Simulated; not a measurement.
# Timings for C3HAlNa: HF and r²SCAN

C3HAlNa (SMILES [Na][C]=C=[C-][AlH+]) has 6 atoms, and is taken here as neutral and with spin multiplicity 2. A run at the r²SCAN-D4/def2-SVP level (80 basis functions) finished in 7.8 s, on 1 thread of an Intel Xeon 6975P-C (Granite Rapids).

Neighbour distances: Al–C 1.88 Å, Na–C 2.17 Å, C–C 1.25 to 1.35 Å, Al–H 1.63 Å. Single points, computed with an electronic-structure code. Settings: unrestricted. Each run used 1 thread of an Intel Xeon 6975P-C (Granite Rapids).

| Method | Basis | Energy (hartree) | Wall time | Notes |
| --- | --- | --- | --- | --- |
| r²SCAN-D4 | def2-SVP (80 functions) | −519.08251 | 7.8 s | no search from other starts |
| HF | STO-3G (34 functions) | −511.36661 | 1.7 s |  |

No ratio is drawn from the two times, since the runs differ in settings. ⟨S²⟩ of the unrestricted determinant reaches 1.98, against 0.75 for a pure spin state.

The r²SCAN-D4/def2-SVP run was launched with `dft run input.yaml --threads 1 --pin off --max-ram 2610MiB --events-out events.jsonl --progress --plain --runs-dir runs`.

Times are wall-clock times, each measured once on a host shared with other jobs, which makes it rough. The program was a development build of December 2026, and later builds may differ in speed. Unless noted, its times include a search for a lower state from other starts. Results belong to these settings; their convergence is not shown here.
